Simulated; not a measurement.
# What PBE0 and MP2 cost for SnNH2F3

SnNH2F3 (SMILES [NH2][Sn]([F])([F])[F]) has 7 atoms, and is taken here as neutral and with spin multiplicity 3, which need not be its ground state. A run at the MP2/def2-TZVPP level (202 basis functions) took 6.0 s, on 2 threads of an Intel Xeon 6975P-C (Granite Rapids). Every run below took under a minute.

Neighbour distances: Sn–F 1.95 to 1.96 Å, Sn–N 2.45 Å, N–H 1.03 Å. Single points, computed with an electronic-structure code. Settings: unrestricted; core potential. Each run used 2 threads of an Intel Xeon 6975P-C (Granite Rapids).

| Method | Basis | Energy (hartree) | Correlation energy (hartree) | Wall time | Notes |
| --- | --- | --- | --- | --- | --- |
| MP2 | def2-TZVPP (202 functions) | −568.71979 | −1.23842 | 6.0 s | 8 frozen orbitals |
| CCSD(T) | def2-SVP (92 functions) | −567.84801 | −0.83823 | 31 s | 8 frozen orbitals |

No ratio is drawn from the two times, since the runs differ in settings.

Another geometry was used too. Neighbour distances: Sn–F 1.91 to 1.92 Å, Sn–N 2.00 Å, N–H 1.02 Å. Single point, run with an electronic-structure code. Settings: def2-TZVPD (231 functions); unrestricted; core potential. PBE0 took 8.1 s on 2 threads of an Intel Xeon 6975P-C (Granite Rapids). Result: energy −569.54376 hartree.

The MP2/def2-TZVPP run was launched with `dft run input.yaml --threads 2 --pin off --max-ram 5220MiB --events-out events.jsonl --progress --plain --runs-dir runs`.

Each time is the wall time of a single run on a shared host, where other jobs can slow it. The times of the program are those of a development build of December 2026. Unless noted, its times include a search for a lower state from other starts. Results belong to these settings; their convergence is not shown here.
